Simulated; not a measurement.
# KGeS2 at 2 levels of theory: results, times and hardware

The system is a crystal of composition KGeS2. A run at the r²SCAN level (4 atoms, 10×10×10 k mesh) needed 64 s, on 1 thread of an Arm Neoverse V1, building on an earlier run. Every run below took under five minutes.

Starting cell: 4 atoms, space group R-3m, edges of 3.573, 3.573 and 8.563 Å, angles of 78°, 102° and 120°, 22.97 Å³ per atom. Relaxation of cell and atoms, run with an electronic-structure code. Settings: plane waves to 420 eV with PAW; a 6×6×6 k mesh; no spin polarisation. PBE took 24 s on 1 thread of an Intel Xeon Platinum 8375C (Ice Lake). Result: relaxed volume 22.93 Å³/atom, no gap.

Another cell: 4 atoms, space group R-3m, edges of 3.566, 3.566 and 8.546 Å, angles of 78°, 102° and 120°, 22.83 Å³ per atom. Single point with forces, stress, bands on a path, DOS, Bader charges, populations and fields on a grid, run with an electronic-structure code. Settings: plane waves to 500 eV with PAW; a 10×10×10 k mesh; no spin polarisation; started from an earlier run. r²SCAN took 64 s on 1 thread of an Arm Neoverse V1. Result: no gap, pressure −3.1 GPa, largest force 1.647 eV/Å.

The forces show that the atoms are well away from equilibrium.

The r²SCAN run was launched with `dft run input.yaml --threads 1 --pin off --max-ram 2560MiB --backend cpu --events-out ev --progress --plain --runs-dir out`.

Each time is the wall time of a single run on a host shared with other jobs, which makes it rough. The times of the program are those of a development build of December 2026. The results hold for the settings shown, and need not be converged.
